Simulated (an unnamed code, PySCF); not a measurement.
# C4H7O at 2 levels of theory: results, times and hardware

C4H7O has 12 atoms, and is taken here as neutral and with spin multiplicity 2. A run at the PBE0/pcseg-3 level (531 basis functions) finished in 24 s in the unnamed code, on 4 threads of an Arm Neoverse V1.

Neighbour distances: C–O 1.39 to 1.40 Å, C–C 1.39 to 1.40 Å, C–H 1.09 to 1.11 Å. Single point, run with PySCF 2.14.0 (with in-house routines). Settings: ma-def2-TZVP (217 functions); unrestricted; density fitting; ωB97X-D3(BJ). Result: energy −231.95565 hartree, dipole 0.94 D.

Another geometry was used too. Neighbour distances: C–O 1.37 to 1.41 Å, C–C 1.38 Å, C–H 1.07 to 1.10 Å. Single point with forces, run with the unnamed code. Settings: pcseg-3 (531 functions); unrestricted. PBE0 took 24 s on 4 threads of an Arm Neoverse V1. Result: energy −231.61301 hartree, dipole 1.07 D.

The PBE0/pcseg-3 run was launched with `dft run input.yaml --threads 4 --pin off --max-ram 10800MiB --backend cpu --events-out ev --progress --plain --runs-dir out`.

Each time is the wall time of a single run on a shared host, where other jobs can slow it. The unnamed code was a development build of December 2026, and later builds may differ in speed. Unless noted, its times include a search for a lower state from other starts. The results hold for the settings shown, and need not be converged.
